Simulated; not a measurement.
# What HF and r²SCAN cost for C3H2BF

C3H2BF (SMILES B#C.C#CF) has 7 atoms, and is taken here as neutral and with spin multiplicity 1. A run at the r²SCAN-D4/def2-SVP level (80 basis functions) finished in 7.2 s, on 1 thread of an AMD EPYC (Zen 3). Every run below took under ten seconds.

Neighbour distances: C–F 1.28 Å, C–C 1.19 Å, B–C 1.30 Å, C–H 1.05 to 1.06 Å. No bond of normal length joins C2HF and CHB, which come within 3.04 Å. Single points, run with an electronic-structure code. Hardware for each run: 1 thread of an AMD EPYC (Zen 3).

| Method | Basis | Energy (hartree) | Wall time | Notes |
| --- | --- | --- | --- | --- |
| r²SCAN-D4 | def2-SVP (80 functions) | −239.49906 | 7.2 s | no search from other starts |
| HF | STO-3G (27 functions) | −235.30761 | 1.9 s |  |

No ratio is drawn from the two times, since the runs differ in settings.

The r²SCAN-D4/def2-SVP run was launched with `dft run input.yaml --threads 1 --pin off --max-ram 2610MiB --events-out events.jsonl --progress --plain --runs-dir runs`.

Times are wall-clock times, each measured once on a host shared with other jobs, which makes it rough. The program was a development build of December 2026, and later builds may differ in speed. Unless noted, its times include a search for a lower state from other starts. The results hold for the settings shown, and need not be converged.
